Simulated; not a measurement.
# Cd16Si16P32F: results and run times by method

The system is a supercell of composition Cd16Si16P32F with a charge of +1 per cell. A run at the HSE06 level (65 atoms, 1×1×1 shifted k mesh) took 23 s, on one NVIDIA GB200 GPU and 8 threads of an Arm Neoverse V2. Every run below took under a minute.

Cell: 65 atoms, edges of 11.289, 11.289 and 10.501 Å, angles of 90°, 20.59 Å³ per atom. Single point with forces, populations and analysis of states, run with an electronic-structure code. Settings: plane waves to 420 eV with PAW; a 1×1×1 shifted k mesh; no spin polarisation; symmetry off. HSE06 took 23 s on one NVIDIA GB200 GPU and 8 threads of an Arm Neoverse V2. Result: gap 0.34 eV, largest force 0.409 eV/Å.

At one k point in this cell, the results of HSE06 may be off.

Starting cell: 65 atoms, edges of 11.289, 11.289 and 10.501 Å, angles of 90°, 20.59 Å³ per atom. Its atoms' positions may differ from those above. Relaxation of the atoms, run with an electronic-structure code. Further output: populations. Settings: plane waves to 420 eV with PAW; a 1×1×1 shifted k mesh; no spin polarisation; symmetry off. PBEsol took 11 s on one NVIDIA GB200 GPU and 8 threads of an Arm Neoverse V2. Result: gap 0.16 eV.

The HSE06 run was launched with `dft run in.yaml --threads 8 --pin off --max-ram 118750MiB --runs-dir r --events-out ev --progress --plain --backend cuda --devices 0, --max-vram 170GiB`.

Times are wall-clock times, each measured once on a host shared with other jobs, which makes it rough. Other jobs may have used the GPU too. The program was a development build of December 2026, and later builds may differ in speed. Gaps lie between the cell's highest filled and lowest empty level on the k mesh. The results hold for the settings shown, and need not be converged.
